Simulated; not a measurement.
# The cost of calculations on PtTe2

The system is a crystal of composition PtTe2. A run at the HSE06 level (6 atoms, 6×6×2 k mesh) finished in 1.8 min, on 4 threads of an Arm Neoverse N1. Every run below took under five minutes.

Cell: 6 atoms, space group P6_3/mmc, edges of 3.859, 3.859 and 12.108 Å, angles of 90°, 90° and 120°, 26.03 Å³ per atom. Single points with forces and stress, run with an electronic-structure code. Settings: no spin polarisation.
- PBE (plane waves to 420 eV with PAW; 6×6×2 mesh): 3.6 s on 4 threads of an Arm Neoverse N1; no gap, pressure 2.9 GPa, largest force 0.366 eV/Å
- r²SCAN (plane waves to 500 eV with PAW; 12×12×2 mesh; also bands on a path): 15 s on 2 threads of an AMD EPYC 7R13 (Zen 3); no gap, pressure 1.3 GPa, largest force 0.021 eV/Å
- HSE06 (plane waves to 420 eV with PAW; 6×6×2 mesh): 1.8 min on 4 threads of an Arm Neoverse N1; no gap, pressure −0.6 GPa, largest force 0.225 eV/Å

On like hardware and at like settings, HSE06 took about 29 times as long as PBE. No ratio to PBE is drawn for r²SCAN, since the runs differ in hardware and settings.

Starting cell: 6 atoms, space group P6_3/mmc, edges of 3.819, 3.819 and 11.832 Å, angles of 90°, 90° and 120°, 24.91 Å³ per atom. Relaxation of cell and atoms, computed with an electronic-structure code. Further output: fields on a grid. Settings: plane waves to 500 eV with PAW; a 12×12×2 k mesh; no spin polarisation. r²SCAN+rVV10 took 94 s on 2 threads of an AMD EPYC 7R13 (Zen 3). Result: relaxed volume 26.03 Å³/atom, no gap.

The HSE06 run was launched with `dft run input.yaml --threads 4 --pin off --max-ram 4608MiB --backend cpu --events-out ev --progress --plain --runs-dir out`.

Times are wall-clock times, each measured once on a shared host, where other jobs can slow it. The program was a development build of December 2026, and later builds may differ in speed. The results hold for the settings shown, and need not be converged.
